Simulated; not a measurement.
# Timings for CH3OSSi: HF, PBE0 and more

CH3OSSi (SMILES [SiH+]=COS) has 7 atoms, and is taken here with a charge of +1 and with spin multiplicity 1. A geometry optimisation at the PBE0-D4/def2-TZVP level (154 basis functions) took 51 s, on 2 threads of an AMD EPYC 7R13 (Zen 3). Every run below took under a minute.

Neighbour distances at the start include: S–O 1.67 Å, Si–C 1.85 Å, C–O 1.30 Å, S–H 1.34 Å. Geometry optimisations, computed with an electronic-structure code.
- HF (def2-SVPD, 118 functions): 25 s on 2 threads of an Arm Neoverse V2; energy −800.25923 hartree
- B3LYP (def2-SVP, 79 functions): 40 s on 1 thread of an Arm Neoverse V2; energy −802.14923 hartree
- PBE0-D4 (def2-TZVP, 154 functions): 51 s on 2 threads of an AMD EPYC 7R13 (Zen 3); energy −802.10919 hartree

No ratio to HF/def2-SVPD is drawn for B3LYP/def2-SVP or PBE0-D4/def2-TZVP, since the runs differ in hardware and settings.

The PBE0-D4/def2-TZVP run was launched with `dft run in.yaml --threads 2 --pin off --events-out ev --progress --plain --max-ram 4352MiB`.

Times are wall-clock times, each measured once on a shared host, where other jobs can slow it. The times of the program are those of a development build of December 2026. Unless noted, its times include a search for a lower state from other starts. Results belong to these settings; their convergence is not shown here.
